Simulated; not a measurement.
# The cost of calculations on CaGa47N48H

The system is a supercell of composition CaGa47N48H with a charge of +1 per cell. A run at the HSE06 level (97 atoms, 1×1×1 shifted k mesh) finished in 2.0 min, on one NVIDIA H100 GPU and 4 threads of an AMD EPYC 7R13 (Zen 3), building on an earlier run. Every run below took under five minutes.

Cell: 97 atoms, edges of 11.150, 11.150 and 10.487 Å, angles of 90°, 90° and 120°, 11.64 Å³ per atom. Single points with forces, run with an electronic-structure code. Settings: spin-polarised; total moment held. Each run used one NVIDIA H100 GPU and 4 threads of an AMD EPYC 7R13 (Zen 3).

| Method | Basis | k mesh | Gap (eV) | Largest force (eV/Å) | Net moment (μB) | Wall time | Notes |
| --- | --- | --- | --- | --- | --- | --- | --- |
| PBE | PAW (an earlier set), 420 eV | 2×2×2 shifted | none | 0.160 | 1.00 | 44 s | started from an earlier run; also populations, field gradients and analysis of states |
| r²SCAN | PAW (an earlier set), 500 eV | 1×1×1 shifted | 0.07 | 0.401 | 1.00 | 12 s |  |
| HSE06 | PAW (an earlier set), 420 eV | 1×1×1 shifted | 0.41 | 0.732 | 1.00 | 2.0 min | started from an earlier run; also populations, field gradients and analysis of states |

No ratio to PBE is drawn for r²SCAN or HSE06, since the runs differ in settings. At one k point in this cell, the results of HSE06 may be off.

Times are wall-clock times, each measured once on a host shared with other jobs, which makes it rough. Other jobs may have used the GPU too. The times of the program are those of a development build of December 2026. With spin, its times can include a search for a lower state. Gaps lie between the cell's highest filled and lowest empty level on the k mesh. Results belong to these settings; their convergence is not shown here.
